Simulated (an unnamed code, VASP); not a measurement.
# Mg48O47: results and run times by method

The system is a supercell of composition Mg48O47. A run at the HSE06 level (95 atoms, 1×1×1 shifted k mesh) needed 39 s in the unnamed code, on one NVIDIA GB300 GPU and 8 threads of an Arm Neoverse V2.

Cell: 95 atoms, edges of 9.906, 11.438 and 10.050 Å, angles of 90°, 11.99 Å³ per atom. Single point with forces, populations and analysis of states, computed with the unnamed code. Settings: plane waves to 420 eV with PAW; a 1×1×1 shifted k mesh; no spin polarisation; symmetry off. HSE06 took 39 s on one NVIDIA GB300 GPU and 8 threads of an Arm Neoverse V2. Result: gap 3.05 eV, largest force 0.051 eV/Å.

The cell is the same as above. Single point with forces, stress and fields on a grid, computed with VASP 6.6.1. Settings: plane waves to 520 eV with PAW (Mg, O); a 1×1×1 shifted k mesh; no spin polarisation; symmetry off; PBEsol with 1 MPI rank on an Intel Xeon Platinum 8375C (Ice Lake). Result: gap 2.09 eV, pressure −0.2 GPa, largest force 0.023 eV/Å.

The HSE06 run was launched with `dft run in.yaml --threads 8 --pin off --max-ram 118750MiB --runs-dir r --events-out ev --progress --plain --backend cuda --devices 0,`.

Times are wall-clock times, each measured once on a shared host, where other jobs can slow it. Other jobs may have used the GPU too. The times of the unnamed code are those of a development build of December 2026. Gaps lie between the cell's highest filled and lowest empty level on the k mesh. Results belong to these settings; their convergence is not shown here.
